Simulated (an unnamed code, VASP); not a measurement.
# What r²SCAN cost for BeSnS2

The system is a crystal of composition BeSnS2. A relaxation of cell and atoms at the r²SCAN+rVV10 level (8 atoms, 12×12×2 k mesh) finished in 69 min in VASP, with 1 MPI rank on an AMD EPYC (Zen 5).

Starting cell: 8 atoms, space group P6_3/mmc, edges of 3.427, 3.427 and 13.526 Å, angles of 90°, 90° and 120°, 17.20 Å³ per atom. Relaxation of cell and atoms, run with VASP 6.6.1. Settings: plane waves to 660 eV with PAW (Be, S, Sn_d); a 12×12×2 k mesh; no spin polarisation. r²SCAN+rVV10 took 69 min with 1 MPI rank on an AMD EPYC (Zen 5). Result: relaxed volume 17.71 Å³/atom, no gap.

The time of r²SCAN+rVV10 includes a first relaxation with PBE, which took 14 min.

Starting cell: 8 atoms, space group P1, edges of 3.438, 3.375 and 13.650 Å, angles of 90.1°, 91.1° and 120.6°, 17.03 Å³ per atom. Relaxation of cell and atoms, computed with the unnamed code. Further output: fields on a grid. Settings: plane waves to 420 eV with PAW; a 6×6×2 k mesh; no spin polarisation; PBEsol. Result: relaxed volume 19.65 Å³/atom, gap 0.21 eV.

Each step of the r²SCAN+rVV10 run was launched with `mpirun -np 1 vasp_std > vasp.out`.

Times are wall-clock times, each measured once on a host shared with other jobs, which makes it rough. Gaps are read on the k mesh, which can miss the band edges. The results hold for the settings shown, and need not be converged.
